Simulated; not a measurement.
# AuGe2: results and run times by method

AuGe2 has 3 atoms, and is taken here with a charge of +1 and with spin multiplicity 1. A run at the CCSD(T)/def2-TZVPP level (152 basis functions) finished in 32 s, on 4 threads of an Arm Neoverse V1, building on an earlier run. Every run below took under a minute.

Neighbour distances: Au–Ge 2.53 Å, Ge–Ge 2.66 Å. Single points, run with an electronic-structure code. Settings: no search from other starts; core potential; started from an earlier run. Each run used 4 threads of an Arm Neoverse V1.

| Method | Basis | Energy (hartree) | Correlation energy (hartree) | HOMO–LUMO gap (eV) | Wall time | Notes |
| --- | --- | --- | --- | --- | --- | --- |
| PBE-D4 | def2-TZVP (136 functions) | −4288.91397 | – | 0.04 | 1.2 s |  |
| revPBE-D4 | def2-TZVP (136 functions) | −4289.27175 | – | 0.08 | 1.4 s |  |
| B97M-V | def2-TZVP (136 functions) | −4288.67999 | – | 0.30 | 6.0 s |  |
| r²SCAN-D4 | def2-TZVP (136 functions) | −4289.51618 | – | 0.29 | 3.6 s | also forces |
| LC-ωPBE | def2-TZVP (136 functions) | −4288.90013 | – | 6.11 | 2.7 s |  |
| PBE0-D4 | def2-TZVP (136 functions) | −4288.95532 | – | 1.70 | 1.9 s |  |
| ωB97M-V | def2-TZVP (136 functions) | −4289.16371 | – | 5.49 | 10 s |  |
| MP2 | def2-TZVP (136 functions) | −4286.14445 | −0.86943 | – | 2.1 s | 18 frozen orbitals |
| RPA@PBE | def2-TZVP (136 functions) | −4286.41246 | −1.20902 | – | 6.0 s | 18 frozen orbitals |
| CCSD(T) | def2-TZVPP (152 functions) | −4286.33008 | −1.05454 | – | 32 s | 18 frozen orbitals |

No ratio to PBE-D4/def2-TZVP is drawn for the higher levels, because of different settings or a start from an earlier run.

The CCSD(T)/def2-TZVPP run was launched with `dft run in.yaml --threads 4 --pin off --events-out ev --progress --plain --max-ram 3916MiB`.

Times are wall-clock times, each measured once on a shared host, where other jobs can slow it. The times of the program are those of a development build of December 2026. The results hold for the settings shown, and need not be converged.
